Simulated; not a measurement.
The cost of calculations on CH3CuGeSi

CH3CuGeSi has 7 atoms, and is taken here as neutral and with spin multiplicity 1. A run at the CCSD(T)/def2-SVP level (110 basis functions) took 12 s, on 2 threads of an Intel Xeon 6975P-C (Granite Rapids). Every run below took under a minute.

Neighbour distances include: Cu–Ge 2.44 Å, Ge–Si 2.42 Å, Cu–Si 2.95 Å, Ge–C 2.00 Å. Single points, computed with an electronic-structure code. Each run used 2 threads of an Intel Xeon 6975P-C (Granite Rapids).

Method   Basis                       Energy (hartree)  Correlation energy (hartree)  HOMO–LUMO gap (eV)  Dipole (D)  Wall time  Notes
PBE0     def2-TZVPD (209 functions)  −4046.22200       –                             2.98                3.96        6.6 s      also forces
MP2      def2-TZVPP (227 functions)  −4044.19588       −1.41243                      –                   –           8.7 s      20 frozen orbitals
CCSD(T)  def2-SVP (110 functions)    −4043.01430       −0.86983                      –                   –           12 s       20 frozen orbitals

No ratio to PBE0/def2-TZVPD is drawn for MP2/def2-TZVPP or CCSD(T)/def2-SVP, since the runs differ in settings.

The CCSD(T)/def2-SVP run was launched with:
    dft run input.yaml --threads 2 --pin off --max-ram 4350MiB --events-out events.jsonl --progress --plain --runs-dir runs

Times are wall-clock times, each measured once on a shared host, where other jobs can slow it. The program was a development build of December 2026, and later builds may differ in speed. Unless noted, its times include a search for a lower state from other starts. Results belong to these settings; their convergence is not shown here.
